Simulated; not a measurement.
# Al2H4: results and run times by method

Al2H4 has 6 atoms, and is taken here as neutral and with spin multiplicity 1. A run at the CCSD(T)/def2-TZVPP level (140 basis functions) took 11 s, on 2 threads of an Intel Xeon at 2.5 GHz. Every run below took under a minute.

Neighbour distances: Al–Al 2.56 Å, Al–H 1.62 Å. No bond of normal length joins Al2H2, H and H, which come within 0.78 Å. Single points, run with an electronic-structure code. Settings: def2-TZVPP (140 functions). Each run used 2 threads of an Intel Xeon at 2.5 GHz.

| Method | Energy (hartree) | Correlation energy (hartree) | HOMO–LUMO gap (eV) | Wall time | Notes |
| --- | --- | --- | --- | --- | --- |
| PBE-D4 | −486.88895 | – | – | 2.1 s |  |
| r²SCAN-D4 | −487.10075 | – | – | 3.5 s |  |
| B3LYP-D4 | −487.22406 | – | – | 2.4 s |  |
| PBE0-D4 | −486.93111 | – | 3.05 | 2.8 s |  |
| ωB97M-V | −487.10784 | – | – | 7.5 s |  |
| CCSD(T) | −486.28149 | −0.23114 | – | 11 s | 10 frozen orbitals |

With matching settings and hardware, r²SCAN-D4 took about 1.6 times as long as PBE-D4, ωB97M-V about 3.6 times and CCSD(T) about 5.2 times.

The CCSD(T) run was launched with `dft run in.yaml --threads 2 --pin off --events-out ev --progress --plain --max-ram 4352MiB`.

Times are wall-clock times, each measured once on a shared host, where other jobs can slow it. The times of the program are those of a development build of December 2026. Unless noted, its times include a search for a lower state from other starts. Results belong to these settings; their convergence is not shown here.
